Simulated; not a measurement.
# CH7AlS: results and run times by method

CH7AlS has 10 atoms, and is taken here as neutral and with spin multiplicity 1. A geometry optimisation at the B3LYP-D4/def2-SVP level (85 basis functions) took 32 s, on 2 threads of an AMD EPYC 7R43 (Zen 3).

Neighbour distances at the start include: Al–S 2.24 Å, Al–C 1.95 Å, S–H 1.36 Å, Al–H 1.58 Å. No bond of normal length joins CH5AlS and H2, which come within 2.46 Å. Geometry optimisation, run with an electronic-structure code. Settings: def2-SVP (85 functions). B3LYP-D4 took 32 s on 2 threads of an AMD EPYC 7R43 (Zen 3). Result: energy −682.77298 hartree, dipole 1.98 D.

Neighbour distances at the start include: Al–S 2.24 Å, Al–C 1.96 Å, S–H 1.34 Å, Al–H 1.57 Å. No bond of normal length joins CH5AlS and H2, which come within 2.54 Å. Geometry optimisation, run with an electronic-structure code. Settings: def2-SVP (85 functions). HF took 19 s on 1 thread of an Arm Neoverse V2. Result: energy −681.17461 hartree, dipole 2.01 D.

The B3LYP-D4 run was launched with `dft run input.yaml --threads 2 --pin off --max-ram 3072MiB --backend cpu --events-out ev --progress --plain --runs-dir out`.

Times are wall-clock times, each measured once on a host shared with other jobs, which makes it rough. The program was a development build of December 2026, and later builds may differ in speed. Unless noted, its times include a search for a lower state from other starts. The results hold for the settings shown, and need not be converged.
